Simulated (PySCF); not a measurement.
# C3H3F2O at 3 levels of theory: results, times and hardware

C3H3F2O (SMILES [O-]C1CC1(F)F) has 9 atoms, and is taken here with a charge of −1 and with spin multiplicity 1. A TDDFT calculation at the B3LYP/def2-SVPD level (153 basis functions) needed 10 s in PySCF, on 1 thread of an Intel Xeon Platinum 8375C (Ice Lake). Every run below took under a minute.

Neighbour distances: C–F 1.38 to 1.39 Å, C–O 1.27 Å, C–C 1.50 to 1.57 Å, C–H 1.08 to 1.13 Å. TDDFT calculations with polarisability, run with PySCF 2.14.0 (with in-house routines). Settings: def2-SVPD (153 functions); density fitting. Hardware for each run: 1 thread of an Intel Xeon Platinum 8375C (Ice Lake).

| Method | Lowest singlet excitation (eV) | HOMO–LUMO gap (eV) | Wall time | Notes |
| --- | --- | --- | --- | --- |
| KT3 | 3.27 | 3.19 | 15 s | 6 singlets and 2 triplets |
| B3LYP | 4.91 | 5.89 | 10 s | 3 singlets; continuum solvent, water |
| PBE0 | 4.14 | 5.17 | 11 s | 6 singlets and 2 triplets |

No ratio to KT3 is drawn for B3LYP or PBE0, since the runs differ in settings.

Each time is the wall time of a single run on a host shared with other jobs, which makes it rough. Results belong to these settings; their convergence is not shown here.
